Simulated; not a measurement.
# What r²SCAN and CCSD(T) cost for SiSeOClF

SiSeOClF (SMILES F[Si]1(Cl)O[Se]1) has 5 atoms, and is taken here as neutral and with spin multiplicity 1. A run at the CCSD(T)/def2-SVP level (96 basis functions) took 8.7 s, on 1 thread of an Intel Xeon 6975P-C (Granite Rapids). Every run below took under a minute.

Neighbour distances include: Si–Se 2.21 Å, Se–O 2.02 Å, Si–Cl 2.03 Å, Si–F 1.60 Å. Single points, run with an electronic-structure code. Each run used 1 thread of an Intel Xeon 6975P-C (Granite Rapids).

| Method | Basis | Energy (hartree) | Correlation energy (hartree) | HOMO–LUMO gap (eV) | Dipole (D) | Wall time | Notes |
| --- | --- | --- | --- | --- | --- | --- | --- |
| PBE0 | def2-TZVPD (226 functions) | −3325.81597 | – | 3.92 | 1.49 | 11 s | also forces |
| MP2 | def2-TZVPP (194 functions) | −3323.84704 | −1.04981 | – | – | 8.1 s | 21 frozen orbitals |
| CCSD(T) | def2-SVP (96 functions) | −3322.85486 | −0.86107 | – | – | 8.7 s | 21 frozen orbitals |

No ratio to PBE0/def2-TZVPD is drawn for MP2/def2-TZVPP or CCSD(T)/def2-SVP, since the runs differ in settings.

Another geometry was used too. Neighbour distances include: Si–Se 2.22 Å, Se–O 2.00 Å, Si–Cl 1.97 Å, Si–F 1.60 Å. Single point, computed with an electronic-structure code. Settings: def2-SVP (96 functions); no search from other starts. r²SCAN-D4 took 1.6 s on 1 thread of an Intel Xeon 6975P-C (Granite Rapids). Result: energy −3325.61854 hartree, HOMO–LUMO gap 2.14 eV.

The CCSD(T)/def2-SVP run was launched with `dft run input.yaml --threads 1 --pin off --max-ram 2610MiB --events-out events.jsonl --progress --plain --runs-dir runs`.

Each time is the wall time of a single run on a shared host, where other jobs can slow it. The times of the program are those of a development build of December 2026. Unless noted, its times include a search for a lower state from other starts. Results belong to these settings; their convergence is not shown here.
